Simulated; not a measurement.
# C6H5NO2 at 3 levels of theory: results, times and hardware

C6H5NO2 (SMILES C#Cc1coc(OC)n1) has 14 atoms, and is taken here as neutral and with spin multiplicity 1. A run at the CCSD(T)/def2-SVP level (151 basis functions) took 2.2 min, on 2 threads of an Intel Xeon at 2.5 GHz (Skylake/Cascade Lake). Every run below took under five minutes.

Neighbour distances: C–O 1.31 to 1.42 Å, C–N 1.29 to 1.39 Å, C–C 1.21 to 1.42 Å, C–H 1.07 to 1.10 Å. Single points, run with an electronic-structure code. Each one ran with 2 threads of an Intel Xeon at 2.5 GHz (Skylake/Cascade Lake).
- MP2 (def2-TZVPP, 349 functions; 9 frozen orbitals): 48 s; energy −435.95553 hartree, correlation energy −1.58571 hartree
- CCSD(T) (def2-SVP, 151 functions; 9 frozen orbitals): 2.2 min; energy −435.24619 hartree, correlation energy −1.37847 hartree

No ratio is drawn from the two times, since the runs differ in settings.

Another geometry was used too. Neighbour distances: C–O 1.32 to 1.42 Å, C–N 1.29 to 1.38 Å, C–C 1.20 to 1.41 Å, C–H 1.05 to 1.09 Å. Single point, computed with an electronic-structure code. Settings: def2-SVP (151 functions); no search from other starts. r²SCAN-D4 took 6.0 s on 2 threads of an Intel Xeon at 2.5 GHz (Skylake/Cascade Lake). Result: energy −436.18126 hartree, HOMO–LUMO gap 4.39 eV.

The CCSD(T)/def2-SVP run was launched with `dft run input.yaml --threads 2 --pin off --max-ram 5220MiB --events-out events.jsonl --progress --plain --runs-dir runs`.

Each time is the wall time of a single run on a host shared with other jobs, which makes it rough. The program was a development build of December 2026, and later builds may differ in speed. Unless noted, its times include a search for a lower state from other starts. The results hold for the settings shown, and need not be converged.
